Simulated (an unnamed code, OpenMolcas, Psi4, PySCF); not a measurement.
# How long does B3LYP take for CH8Si2?

CH8Si2 (SMILES [SiH3]C[SiH3]) has 11 atoms, and is taken here as neutral and with spin multiplicity 1.

Neighbour distances: Si–C 1.87 Å, Si–H 1.49 Å, C–H 1.10 Å. Single points, computed with the unnamed code. Settings: def2-SVP (90 functions). Each one ran with 1 thread of an AMD EPYC 9R45 (Zen 5).

| Method | Energy (hartree) | Correlation energy (hartree) | HOMO–LUMO gap (eV) | Wall time | Notes |
| --- | --- | --- | --- | --- | --- |
| PBE | −621.30176 | – | 7.42 | 2.2 s |  |
| revPBE | −621.54261 | – | 7.51 | 2.2 s |  |
| r²SCAN | −621.59877 | – | 8.10 | 3.6 s |  |
| HF | −620.17915 | – | 15.73 | 0.92 s |  |
| B3LYP | −621.73008 | – | 9.09 | 2.7 s |  |
| HSE06 | −621.36431 | – | 8.75 | 2.9 s |  |
| ωB97M-V | −621.58909 | – | 13.46 | 21 s |  |
| PBE-QIDH | −621.17799 | – | – | 4.2 s | 11 frozen orbitals |
| MP2 | −620.53489 | −0.35573 | – | 1.1 s | 11 frozen orbitals |
| RPA@PBE0 | −620.77633 | −0.61486 | – | 4.5 s | 11 frozen orbitals |
| CCSD(T) | −620.60526 | −0.42611 | – | 5.4 s | 11 frozen orbitals |

At the same numerical settings on the same kind of machine, PBE-QIDH took about 1.9 times as long as PBE, MP2 about 0.48 times and RPA@PBE0 about 2.0 times. A ratio under one can come from fewer iterations or a quieter host. No ratio to PBE is drawn for CCSD(T), since the runs differ in settings. MP2 gives 83 % of the correlation energy of CCSD(T).

The geometry is the same as above. Single points, run with Psi4 1.11. Settings: def2-SVP (90 functions).

| Method | Energy (hartree) | Correlation energy (hartree) | HOMO–LUMO gap (eV) | Dipole (D) | Notes |
| --- | --- | --- | --- | --- | --- |
| PBE | −621.30176 | – | 7.41 | 0.86 |  |
| r²SCAN | −621.59871 | – | 8.10 | 0.87 | also forces |
| HF | −620.17915 | – | 15.73 | 0.85 | also forces |
| B3LYP | −621.73008 | – | 9.09 | 0.84 | also forces |
| B2PLYP | −621.36461 | – | – | – | 11 frozen orbitals; density fitting for correlation |
| MP2 | −620.53489 | −0.35573 | – | – | 11 frozen orbitals |
| MP3 | −620.58470 | −0.40555 | – | – | 11 frozen orbitals |
| CCSD(T) | −620.60526 | −0.42611 | – | – | 11 frozen orbitals |

MP2 gives 83 % of the correlation energy of CCSD(T).

Another geometry was used too. Neighbour distances: Si–C 1.88 Å, Si–H 1.50 Å, C–H 1.10 Å. NMR calculations, computed with PySCF 2.14.0 (with in-house routines). Settings: pcSseg-2 (234 functions); density fitting. Each run used 1 thread of an Arm Neoverse N1.

| Method | Mean C shielding (ppm) | Mean H shielding (ppm) | HOMO–LUMO gap (eV) |
| --- | --- | --- | --- |
| PBE | 194.5 | 28.09 | 6.83 |
| B3LYP | 193.7 | 28.43 | 8.39 |

Neighbour distances: Si–C 1.87 Å, Si–H 1.49 Å, C–H 1.10 Å. Single points, computed with OpenMolcas 26.06. Settings: def2-SVP (90 functions). Each one ran with 1 thread of an AMD EPYC 7R43 (Zen 3).

| Method | Energy (hartree) | Correlation energy (hartree) | HOMO–LUMO gap (eV) | Dipole (D) | Notes |
| --- | --- | --- | --- | --- | --- |
| PBE | −621.30176 | – | 7.41 | 0.86 | also forces |
| r²SCAN | −621.59880 | – | 8.10 | 0.87 | also forces |
| HF | −620.17915 | – | 15.73 | 0.85 | also forces |
| PBE0 | −621.38087 | – | 9.53 | 0.86 | also forces |
| B2PLYP | −621.36473 | – | – | – | 11 frozen orbitals |
| MP2 | −620.53489 | −0.35573 | – | – | 11 frozen orbitals |
| CCSD(T) | −620.60526 | −0.42611 | – | – | 11 frozen orbitals |

MP2 gives 83 % of the correlation energy of CCSD(T).

The CCSD(T)/def2-SVP (OpenMolcas) run was launched with `pymolcas run.inp > run.log`.

Times are wall-clock times, each measured once on a shared host, where other jobs can slow it. The times of the unnamed code are those of a development build of December 2026. Unless noted, its times include a search for a lower state from other starts. Results belong to these settings; their convergence is not shown here.
